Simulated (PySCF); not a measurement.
How long does PBE0 take for C6H4SSe?

C6H4SSe (SMILES c1cc2[se]ccc2s1) has 12 atoms, and is taken here as neutral and with spin multiplicity 1. A TDDFT calculation at the PBE0/def2-SVPD level (220 basis functions) needed 32 s in PySCF, on 1 thread of an Arm Neoverse V2. Every run below took under a minute.

Neighbour distances: C–Se 1.87 Å, C–S 1.73 Å, C–C 1.36 to 1.41 Å, C–H 1.07 to 1.08 Å. TDDFT calculations with polarisability, run with PySCF 2.14.0 (with in-house routines). Settings: def2-SVPD (220 functions); density fitting. Each run used 1 thread of an Arm Neoverse V2.

Method  Lowest singlet excitation (eV)  HOMO–LUMO gap (eV)  Wall time  Notes
OPBE    4.36                            3.68                24 s       6 singlets and 5 triplets; continuum solvent, acetone
PBE0    4.71                            5.33                32 s       6 singlets and 2 triplets

No cost ratio is given, since the runs differ in settings.

Times are wall-clock times, each measured once on a host shared with other jobs, which makes it rough. Results belong to these settings; their convergence is not shown here.
